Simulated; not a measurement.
How long does r²SCAN take for Ga4Sb3N?

The system is a crystal of composition Ga4Sb3N. A run at the r²SCAN level (8 atoms, 8×8×8 k mesh) needed 74 s, on 4 threads of an Intel Xeon at 2.5 GHz (Skylake/Cascade Lake). Every run below took under five minutes.

Cell: 8 atoms, space group R3m, edges of 13.607 Å, angles of 17.4°, 24.48 Å³ per atom. Single points with forces, stress and bands on a path, computed with an electronic-structure code. Settings: an 8×8×8 k mesh; no spin polarisation. Each run used 4 threads of an Intel Xeon at 2.5 GHz (Skylake/Cascade Lake).

Method  Basis        Gap (eV)  Pressure (GPa)  Largest force (eV/Å)  Wall time
PBE     PAW, 420 eV  none      2.3             0.233                 47 s
r²SCAN  PAW, 500 eV  none      0.0             0.042                 74 s

No cost ratio is given, since the runs differ in settings.

Starting cell: 8 atoms, space group R3m, edges of 13.836 Å, angles of 17.3°, 25.44 Å³ per atom. Relaxation of cell and atoms, computed with an electronic-structure code. Settings: plane waves to 500 eV with PAW; a 6×6×6 k mesh; no spin polarisation. r²SCAN took 2.8 min on 4 threads of an Intel Xeon at 2.5 GHz (Skylake/Cascade Lake). Result: relaxed volume 24.48 Å³/atom, no gap.

The r²SCAN (single point) run was launched with:
    dft run input.yaml --threads 4 --pin off --max-ram 6451MiB --backend cpu --events-out ev --progress --plain --runs-dir out

Times are wall-clock times, each measured once on a host shared with other jobs, which makes it rough. The program was a development build of December 2026, and later builds may differ in speed. Results belong to these settings; their convergence is not shown here.
